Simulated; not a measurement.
# BH3OI: results and run times by method

BH3OI has 6 atoms, and is taken here with a charge of +1 and with spin multiplicity 1. A run at the CCSD(T)/def2-TZVPP level (154 basis functions) needed 39 s, on 2 threads of an Arm Neoverse V1.

Neighbour distances: B–O 1.21 Å, I–H 1.62 to 1.64 Å, B–H 1.17 Å. No bond of normal length joins BHO and H2I, which come within 2.65 Å. Single points, run with an electronic-structure code. Settings: def2-TZVPP (154 functions); core potential. Each run used 2 threads of an Arm Neoverse V1.

| Method | Energy (hartree) | Correlation energy (hartree) | HOMO–LUMO gap (eV) | Wall time | Notes |
| --- | --- | --- | --- | --- | --- |
| PBE-D4 | −399.20089 | – | – | 1.4 s |  |
| r²SCAN-D4 | −399.39190 | – | – | 3.0 s |  |
| B3LYP-D4 | −399.44427 | – | – | 2.1 s |  |
| PBE0-D4 | −399.22611 | – | 7.54 | 1.8 s |  |
| ωB97M-V | −399.27448 | – | – | 6.5 s |  |
| CCSD(T) | −398.57054 | −0.84895 | – | 39 s | 6 frozen orbitals |

With matching settings and hardware, r²SCAN-D4 took about 2.1 times as long as PBE-D4, ωB97M-V about 4.7 times and CCSD(T) about 28 times.

The CCSD(T) run was launched with `dft run in.yaml --threads 2 --pin off --events-out ev --progress --plain --max-ram 4352MiB`.

Times are wall-clock times, each measured once on a host shared with other jobs, which makes it rough. The times of the program are those of a development build of December 2026. Unless noted, its times include a search for a lower state from other starts. The results hold for the settings shown, and need not be converged.
